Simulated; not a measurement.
# Mg31SnS32 at 2 levels of theory: results, times and hardware

The system is a supercell of composition Mg31SnS32. A run at the HSE06 level (64 atoms, 1×1×1 shifted k mesh) finished in 29 s, on one NVIDIA GB300 GPU and 8 threads of an Arm Neoverse V2. Every run below took under a minute.

Cell: 64 atoms, edges of 11.303 Å, angles of 90°, 22.56 Å³ per atom. Single point with forces, populations and analysis of states, computed with an electronic-structure code. Settings: plane waves to 420 eV with PAW; a 1×1×1 shifted k mesh; no spin polarisation; symmetry off. HSE06 took 29 s on one NVIDIA GB300 GPU and 8 threads of an Arm Neoverse V2. Result: gap 2.68 eV, largest force 0.057 eV/Å.

Starting cell: 64 atoms, edges of 11.303 Å, angles of 90°, 22.56 Å³ per atom. Its atoms' positions may differ from those above. Relaxation of the atoms, computed with an electronic-structure code. Further output: populations. Settings: plane waves to 420 eV with PAW; a 1×1×1 shifted k mesh; no spin polarisation; symmetry off. PBEsol took 12 s on one NVIDIA GB300 GPU and 8 threads of an Arm Neoverse V2. Result: gap 1.97 eV.

The HSE06 run was launched with `dft run in.yaml --threads 8 --pin off --max-ram 118750MiB --runs-dir r --events-out ev --progress --plain --backend cuda --devices 0,`.

Each time is the wall time of a single run on a shared host, where other jobs can slow it. Other jobs may have used the GPU too. The times of the program are those of a development build of December 2026. Gaps lie between the cell's highest filled and lowest empty level on the k mesh. Results belong to these settings; their convergence is not shown here.
